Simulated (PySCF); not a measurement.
# What M06-L and CAM-B3LYP cost for TmN3H9

TmN3H9 has 13 atoms, and is taken here with a charge of +3 and with spin multiplicity 1. A run at the CAM-B3LYP level (120 basis functions) took 30 s in PySCF, on 2 threads of an Intel Xeon at 2.5 GHz (Skylake/Cascade Lake), building on an earlier run. Every run below took under a minute.

Neighbour distances: Tm–N 2.35 Å, N–H 1.04 Å. Single points with forces, computed with PySCF 2.14.0. Settings: Tm lcecp-1-SVP with ECP58, N def2-SVP, H def2-SVP (120 functions); density fitting; 12 f electrons in the core, outside the multiplicity; started from an earlier run. Hardware for each run: 2 threads of an Intel Xeon at 2.5 GHz (Skylake/Cascade Lake).
- M06-L: 43 s; energy −207.34379 hartree, HOMO–LUMO gap 6.95 eV
- CAM-B3LYP: 30 s; energy −207.23143 hartree, HOMO–LUMO gap 10.73 eV

No ratio is drawn from the two times, because of a start from an earlier run.

The CAM-B3LYP run was launched with `OMP_NUM_THREADS=2 python run.py`.

Each time is the wall time of a single run on a shared host, where other jobs can slow it. The results hold for the settings shown, and need not be converged.
